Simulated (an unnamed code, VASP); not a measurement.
# What LDA and r²SCAN cost for K2CuBiCl6

The system is a crystal of composition K2CuBiCl6. A run at the r²SCAN level (10 atoms, 4×4×4 k mesh) took 30 min in VASP, with 1 MPI rank on an AMD EPYC (Zen 5).

Cell: 10 atoms, space group Fm-3m, edges of 7.401 Å, angles of 60°, 28.66 Å³ per atom. Single points with forces and stress, run with VASP 6.6.1.
- LDA (plane waves to 520 eV with PAW (Bi_d, Cl, Cu, K_sv); 3×3×3 mesh; no spin polarisation): 13 min with 1 MPI rank on an AMD EPYC 7R13 (Zen 3); gap 1.41 eV, pressure −3.4 GPa, largest force 0.124 eV/Å
- r²SCAN (plane waves to 660 eV with PAW (Bi_d, Cl, Cu, K_sv); 4×4×4 mesh; spin-polarised; also populations): 30 min with 1 MPI rank on an AMD EPYC (Zen 5); gap 1.18 eV, pressure −1.0 GPa, largest force 0.014 eV/Å

No cost ratio is given, since the runs differ in hardware and settings. The time of r²SCAN includes a first step with PBE, which took 7.8 min. A busy host probably lengthened the run of LDA.

The starting cell is the same as above. Relaxation of cell and atoms, run with the unnamed code. Settings: plane waves to 500 eV with PAW; a 6×6×6 k mesh; no spin polarisation. r²SCAN result: relaxed volume 27.75 Å³/atom, gap 1.19 eV.

Each step of the r²SCAN (VASP) run was launched with `mpirun -np 1 vasp_std > vasp.out`.

Times are wall-clock times, each measured once on a shared host, where other jobs can slow it. Gaps are read on the k mesh, which can miss the band edges. The results hold for the settings shown, and need not be converged.
